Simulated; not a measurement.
# What PBE and HSE06 cost for C12H8O3S2

C12H8O3S2 has 25 atoms, and is taken here with a charge of +1 and with spin multiplicity 2. A run at the HSE06-D4/def2-TZVP level (587 basis functions) finished in 11 s, on one NVIDIA H100 GPU and 2 threads of an AMD EPYC 7R13 (Zen 3), building on an earlier run. Every run below took under a minute.

Neighbour distances include: C–S 1.75 Å, C–O 1.37 Å, C–C 1.38 to 1.43 Å, S–H 1.37 Å. Single points, computed with an electronic-structure code. Settings: def2-TZVP (587 functions); unrestricted; no search from other starts; density fitting. Each one ran with one NVIDIA H100 GPU and 2 threads of an AMD EPYC 7R13 (Zen 3).

| Method | Energy (hartree) | Wall time | Notes |
| --- | --- | --- | --- |
| PBE-D4 | −1483.03311 | 13 s | started from an earlier run |
| HSE06-D4 | −1483.04912 | 11 s | started from an earlier run |
| PBE0-D4 | −1483.09804 | 15 s |  |

No ratio to PBE-D4 is drawn for HSE06-D4 or PBE0-D4, because of different settings or a start from an earlier run.

The HSE06-D4 run was launched with `dft run in.yaml --threads 2 --pin off --events-out ev --progress --plain --max-ram 32768MiB --backend cuda --devices 0, --max-vram 18GiB`.

Times are wall-clock times, each measured once on a shared host, where other jobs can slow it. Other jobs may have used the GPU too. The program was a development build of December 2026, and later builds may differ in speed. The results hold for the settings shown, and need not be converged.
